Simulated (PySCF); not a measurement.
# C4H11BO4Si at 2 levels of theory: results, times and hardware

C4H11BO4Si (SMILES COB(CC(=O)O[SiH3])OC) has 21 atoms, and is taken here as neutral and with spin multiplicity 1. An NMR calculation at the PBE0/pcSseg-1 level (232 basis functions) took 2.0 min in PySCF, on 1 thread of an Arm Neoverse N1. Every run below took under five minutes.

Neighbour distances include: Si–O 1.72 Å, C–O 1.21 to 1.41 Å, B–O 1.35 to 1.36 Å, C–C 1.49 Å. NMR calculations, computed with PySCF 2.14.0 (with in-house routines). Settings: pcSseg-1 (232 functions); density fitting. Each one ran with 1 thread of an Arm Neoverse N1.

| Method | Mean C shielding (ppm) | Mean H shielding (ppm) | HOMO–LUMO gap (eV) | Wall time | Notes |
| --- | --- | --- | --- | --- | --- |
| CAM-B3LYP | 104.0 | 27.63 | 10.62 | 1.8 min |  |
| PBE0 | 107.4 | 27.55 | 8.00 | 2.0 min | also field gradients and fields on a grid |

No cost ratio is given, since the runs differ in settings.

Each time is the wall time of a single run on a host shared with other jobs, which makes it rough. The results hold for the settings shown, and need not be converged.
